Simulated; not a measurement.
# Timings for C2H2BrFO: revPBE, B2GP-PLYP and more

C2H2BrFO (SMILES FC1(Br)CO1) has 7 atoms, and is taken here as neutral and with spin multiplicity 3, which need not be its ground state. A run at the B2GP-PLYP/cc-pVTZ-DK level (191 basis functions) took 12 s, on 4 threads of an Arm Neoverse V1. Every run below took under five minutes.

Neighbour distances include: C–Br 1.91 Å, C–F 1.34 Å, C–O 1.35 to 1.45 Å, C–C 1.45 Å. Single points, computed with an electronic-structure code. Settings: unrestricted. Hardware for each run: 4 threads of an Arm Neoverse V1.

| Method | Basis | Energy (hartree) | Wall time | Notes |
| --- | --- | --- | --- | --- |
| revPBE-D3(BJ)-ATM | x2c-TZVPPall (200 functions) | −2858.52657 | 12 s |  |
| B97M-V | ANO-RCC-VTZP (191 functions) | −2858.14241 | 3.8 min |  |
| B2GP-PLYP | cc-pVTZ-DK (191 functions) | −2857.96817 | 12 s | 13 frozen orbitals; no search from other starts |

No ratio to revPBE-D3(BJ)-ATM/x2c-TZVPPall is drawn for B97M-V/ANO-RCC-VTZP or B2GP-PLYP/cc-pVTZ-DK, since the runs differ in settings.

The B2GP-PLYP/cc-pVTZ-DK run was launched with `dft run in.yaml --threads 4 --pin off --events-out ev --progress --plain --max-ram 10444MiB`.

Times are wall-clock times, each measured once on a shared host, where other jobs can slow it. The times of the program are those of a development build of December 2026. Unless noted, its times include a search for a lower state from other starts. Results belong to these settings; their convergence is not shown here.
